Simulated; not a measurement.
# What HF and r²SCAN cost for BSi2PH8

BSi2PH8 (SMILES [BH3-][P+](=[SiH2])[SiH3]) has 12 atoms, and is taken here as neutral and with spin multiplicity 1. A run at the r²SCAN-D4/def2-SVP level (108 basis functions) took 1.0 s, on 2 threads of an Intel Xeon 6975P-C (Granite Rapids). Every run below took under ten seconds.

Neighbour distances: Si–P 2.12 to 2.25 Å, B–P 2.10 Å, Si–H 1.46 to 1.47 Å, B–H 1.18 to 1.19 Å. Single points, run with an electronic-structure code. Each one ran with 2 threads of an Intel Xeon 6975P-C (Granite Rapids).

| Method | Basis | Energy (hartree) | HOMO–LUMO gap (eV) | Wall time | Notes |
| --- | --- | --- | --- | --- | --- |
| r²SCAN-D4 | def2-SVP (108 functions) | −949.51248 | 2.23 | 1.0 s | no search from other starts |
| HF | STO-3G (40 functions) | −937.07703 | – | 0.12 s |  |

No cost ratio is given, since the runs differ in settings.

The r²SCAN-D4/def2-SVP run was launched with `dft run input.yaml --threads 2 --pin off --max-ram 4350MiB --events-out events.jsonl --progress --plain --runs-dir runs`.

Times are wall-clock times, each measured once on a shared host, where other jobs can slow it. The times of the program are those of a development build of December 2026. Unless noted, its times include a search for a lower state from other starts. The results hold for the settings shown, and need not be converged.
